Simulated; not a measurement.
How long does r²SCAN take for HgIn?

The system is a crystal of composition HgIn. A run at the r²SCAN level (4 atoms, 6×6×6 k mesh) took 56 s, on 1 thread of an Intel Xeon Platinum 8375C (Ice Lake), building on an earlier run. Every run below took under five minutes.

Starting cell: 2 atoms, space group P4/mmm, edges of 3.359, 3.359 and 4.403 Å, angles of 90°, 24.83 Å³ per atom. Relaxation of cell and atoms, run with an electronic-structure code. Settings: plane waves to 420 eV with PAW; a 16×16×12 k mesh; no spin polarisation. PBE took 94 s on 1 thread of an Arm Neoverse V1. Result: relaxed volume 26.75 Å³/atom, no gap.

Another cell: 4 atoms, space group P4/mmm, edges of 4.676, 4.676 and 4.058 Å, angles of 90°, 22.19 Å³ per atom. Single point with forces, stress, bands on a path, DOS, Bader charges, populations and fields on a grid, run with an electronic-structure code. Settings: plane waves to 500 eV with PAW; a 6×6×6 k mesh; no spin polarisation; started from an earlier run. r²SCAN took 56 s on 1 thread of an Intel Xeon Platinum 8375C (Ice Lake). Result: no gap, pressure 7.1 GPa.

The r²SCAN run was launched with:
    dft run input.yaml --threads 1 --pin off --max-ram 2560MiB --backend cpu --events-out ev --progress --plain --runs-dir out

Each time is the wall time of a single run on a shared host, where other jobs can slow it. The program was a development build of December 2026, and later builds may differ in speed. Results belong to these settings; their convergence is not shown here.
